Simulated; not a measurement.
# ScTaO3: results and run times by method

The system is a crystal of composition ScTaO3. A relaxation of cell and atoms at the r²SCAN level (5 atoms, 8×8×8 k mesh) took 27 s, on 2 threads of an Intel Xeon 6975P-C (Granite Rapids), building on an earlier run. Every run below took under five minutes.

Starting cell: 5 atoms, space group Pm-3m, edges of 3.945 Å, angles of 90°, 12.28 Å³ per atom. Relaxation of cell and atoms, computed with an electronic-structure code. Further output: DOS, Bader charges, populations and fields on a grid. Settings: plane waves to 500 eV with PAW; an 8×8×8 k mesh; no spin polarisation; started from an earlier run. r²SCAN took 27 s on 2 threads of an Intel Xeon 6975P-C (Granite Rapids). Result: relaxed volume 12.40 Å³/atom, no gap.

Starting cell: 5 atoms, space group Pm-3m, edges of 3.988 Å, angles of 90°, 12.69 Å³ per atom. Relaxation of cell and atoms, run with an electronic-structure code. Further output: populations. Settings: plane waves to 420 eV with PAW; a 10×10×10 k mesh; spin-polarised. PBE took 66 s on 1 thread of an Arm Neoverse V1. Result: relaxed volume 12.74 Å³/atom, no gap, net moment 0.94 μB.

The r²SCAN run was launched with `dft run input.yaml --threads 2 --pin off --max-ram 2560MiB --backend cpu --events-out ev --progress --plain --runs-dir out`.

Times are wall-clock times, each measured once on a shared host, where other jobs can slow it. The times of the program are those of a development build of December 2026. With spin, its times can include a search for a lower state. Results belong to these settings; their convergence is not shown here.
